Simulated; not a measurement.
# Al8As8 at 3 levels of theory: results, times and hardware

The system is an interface cell of composition Al8As8. A run at the HSE06 level (16 atoms, 6×6×1 k mesh) needed 21 s, on one NVIDIA H100 GPU and 2 threads of an AMD EPYC 7R13 (Zen 3).

Cell: 16 atoms, edges of 4.050, 4.050 and 26.474 Å, angles of 90°, 90° and 120°. Single points, run with an electronic-structure code. Settings: plane waves to 420 eV with PAW (an earlier set); no spin polarisation. Each run used one NVIDIA H100 GPU and 2 threads of an AMD EPYC 7R13 (Zen 3).

| Method | k mesh | Gap (eV) | Wall time | Notes |
| --- | --- | --- | --- | --- |
| PBE-D3(BJ) | 9×9×1 | 1.66 | 7.1 s | also forces |
| HSE06 | 6×6×1 | 2.26 | 21 s |  |

No cost ratio is given, since the runs differ in settings.

Another structure of this composition, at the start: 16 atoms, edges of 4.004, 4.004 and 26.157 Å, angles of 90°, 90° and 120°. Relaxation of the atoms and part of the cell, run with an electronic-structure code. Settings: plane waves to 500 eV with PAW (an earlier set); a 6×6×2 k mesh; no spin polarisation. r²SCAN+rVV10 took 71 s on 4 threads of an Intel Xeon Platinum 8488C (Sapphire Rapids). Result: gap 1.80 eV.

The r²SCAN+rVV10 run was launched with `dft run input.yaml --threads 4 --pin off --max-ram 10240MiB --backend cpu --events-out ev --progress --plain --runs-dir out`.

Times are wall-clock times, each measured once on a host shared with other jobs, which makes it rough. Other jobs may have used the GPU too. The program was a development build of December 2026, and later builds may differ in speed. Gaps lie between the cell's highest filled and lowest empty level on the k mesh. Results belong to these settings; their convergence is not shown here.
